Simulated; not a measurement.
How long does B3LYP take for CsTlF3?

The system is a crystal of composition CsTlF3. A run at the B3LYP level (5 atoms, 4×4×4 k mesh) took 85 s, on 4 threads of an Arm Neoverse V1.

Cell: 5 atoms, space group Pm-3m, edges of 4.797, 4.796 and 4.796 Å, angles of 90°, 22.07 Å³ per atom. Single points with forces, stress and populations, computed with an electronic-structure code. Settings: plane waves to 420 eV with PAW; a 4×4×4 k mesh; no spin polarisation. Hardware for each run: 4 threads of an Arm Neoverse V1.

Method  Gap (eV)  Pressure (GPa)  Largest force (eV/Å)  Wall time  Notes
PBE     none      −0.1            0.011                 2.6 s      also fields on a grid
B3LYP   none      −0.4            0.013                 85 s       also DOS

No cost ratio is given, since the runs differ in settings.

The B3LYP run was launched with:
    dft run input.yaml --threads 4 --pin off --max-ram 8192MiB --backend cpu --events-out ev --progress --plain --runs-dir out

Times are wall-clock times, each measured once on a host shared with other jobs, which makes it rough. The program was a development build of December 2026, and later builds may differ in speed. Results belong to these settings; their convergence is not shown here.
